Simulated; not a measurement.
# What HF and r²SCAN cost for AlGeHBrF

AlGeHBrF has 5 atoms, and is taken here with a charge of +1 and with spin multiplicity 2. A run at the r²SCAN-D4/def2-SVP level (101 basis functions) needed 2.6 s, on 2 threads of an Intel Xeon Platinum 8375C (Ice Lake). Every run below took under ten seconds.

Neighbour distances: Al–Br 2.21 Å, Al–Ge 2.60 Å, Al–F 1.72 Å, Al–H 1.71 Å. Single points, run with an electronic-structure code. Settings: unrestricted. Hardware for each run: 2 threads of an Intel Xeon Platinum 8375C (Ice Lake).
- r²SCAN-D4 (def2-SVP, 101 functions; no search from other starts): 2.6 s; energy −4993.02995 hartree
- HF (STO-3G, 51 functions): 0.81 s; energy −4933.91212 hartree

No cost ratio is given, since the runs differ in settings.

The r²SCAN-D4/def2-SVP run was launched with `dft run input.yaml --threads 2 --pin off --max-ram 4350MiB --events-out events.jsonl --progress --plain --runs-dir runs`.

Times are wall-clock times, each measured once on a shared host, where other jobs can slow it. The times of the program are those of a development build of December 2026. Unless noted, its times include a search for a lower state from other starts. Results belong to these settings; their convergence is not shown here.
